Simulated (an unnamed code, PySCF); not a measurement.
# How long does CCSD(T) take for C4H6O3?

C4H6O3 (SMILES CC(=O)OC(C)=O) has 13 atoms, and is taken here as neutral and with spin multiplicity 1. A run at the CCSD(T)/def2-TZVPP level (301 basis functions) needed 17 s in the unnamed code, on one NVIDIA H100 GPU and 2 threads of an AMD EPYC 7R13 (Zen 3).

Neighbour distances: C–O 1.19 to 1.38 Å, C–C 1.49 Å, C–H 1.09 Å. Single points, computed with the unnamed code. Hardware for each run: one NVIDIA H100 GPU and 2 threads of an AMD EPYC 7R13 (Zen 3).

| Method | Basis | Energy (hartree) | Correlation energy (hartree) | HOMO–LUMO gap (eV) | Dipole (D) | Wall time | Notes |
| --- | --- | --- | --- | --- | --- | --- | --- |
| LDA | def2-TZVPP (301 functions) | −378.84917 | – | 4.48 | – | 12 s |  |
| revPBE-D4 | def2-TZVPP (301 functions) | −381.80698 | – | 4.59 | – | 13 s |  |
| B97M-V | def2-TZVPP (301 functions) | −381.82707 | – | 5.44 | – | 12 s |  |
| r²SCAN-D4 | def2-TZVPP (301 functions) | −381.69228 | – | 5.15 | 3.89 | 8.0 s | also forces |
| HSE06-D4 | def2-TZVPP (301 functions) | −381.44990 | – | 6.56 | – | 11 s |  |
| LC-ωPBE | def2-TZVPP (301 functions) | −381.65033 | – | 12.58 | – | 5.5 s |  |
| PBE0-D4 | def2-TZVPP (301 functions) | −381.46926 | – | 7.35 | – | 8.0 s |  |
| PBE-QIDH | def2-TZVPP (301 functions) | −381.40286 | – | – | – | 13 s | 7 frozen orbitals |
| MP2 | def2-QZVPP (579 functions) | −381.19297 | −1.43635 | – | – | 11 s | 7 frozen orbitals |
| RPA@PBE | def2-TZVPP (301 functions) | −381.75103 | −2.09649 | – | – | 10 s | 7 frozen orbitals |
| CCSD(T) | def2-TZVPP (301 functions) | −381.16278 | −1.42329 | – | – | 17 s | 7 frozen orbitals |

No ratio to LDA/def2-TZVPP is drawn for the higher levels, because of different settings or a GPU on a shared host.

Another geometry was used too. Neighbour distances: C–O 1.19 to 1.38 Å, C–C 1.50 Å, C–H 1.09 Å. Single points, computed with PySCF 2.14.0. Settings: 6-31G* (110 functions). Each run used 1 thread of an Intel Xeon at 2.5 GHz (Skylake/Cascade Lake).

| Method | Energy (hartree) | Correlation energy (hartree) | HOMO–LUMO gap (eV) | Dipole (D) | Notes |
| --- | --- | --- | --- | --- | --- |
| PBE | −381.28353 | – | 4.24 | 3.97 |  |
| r²SCAN | −381.51641 | – | 4.82 | 4.20 |  |
| PBE0 | −381.29936 | – | 7.07 | 4.20 |  |
| CCSD(T) | −380.67235 | −1.09322 | – | – | 7 frozen orbitals |

Neighbour distances at the start: C–O 1.20 to 1.40 Å, C–C 1.51 Å, C–H 1.10 to 1.11 Å. Geometry optimisations, computed with the unnamed code.

| Method | Basis | Energy (hartree) | Dipole (D) | Wall time | Hardware |
| --- | --- | --- | --- | --- | --- |
| PBE-D4 | def2-SVP (128 functions) | −381.02659 | 3.59 | 73 s | 4 threads, Arm Neoverse N1 |
| r²SCAN-D4 | def2-TZVP (253 functions) | −381.69017 | 3.88 | 4.1 min | 4 threads, Intel Xeon at 2.5 GHz (Skylake/Cascade Lake) |
| B3LYP-D4 | def2-TZVP (253 functions) | −381.90583 | 3.87 | 4.7 min | 4 threads, Intel Xeon at 2.5 GHz (Skylake/Cascade Lake) |

No ratio to PBE-D4/def2-SVP is drawn for r²SCAN-D4/def2-TZVP or B3LYP-D4/def2-TZVP, since the runs differ in hardware and settings.

The CCSD(T)/def2-TZVPP run was launched with `dft run in.yaml --threads 2 --pin off --events-out ev --progress --plain --max-ram 32768MiB --backend cuda --devices 0, --max-vram 18GiB`.

Times are wall-clock times, each measured once on a shared host, where other jobs can slow it. Other jobs may have used the GPU too. The times of the unnamed code are those of a development build of December 2026. Unless noted, its times include a search for a lower state from other starts. The results hold for the settings shown, and need not be converged.
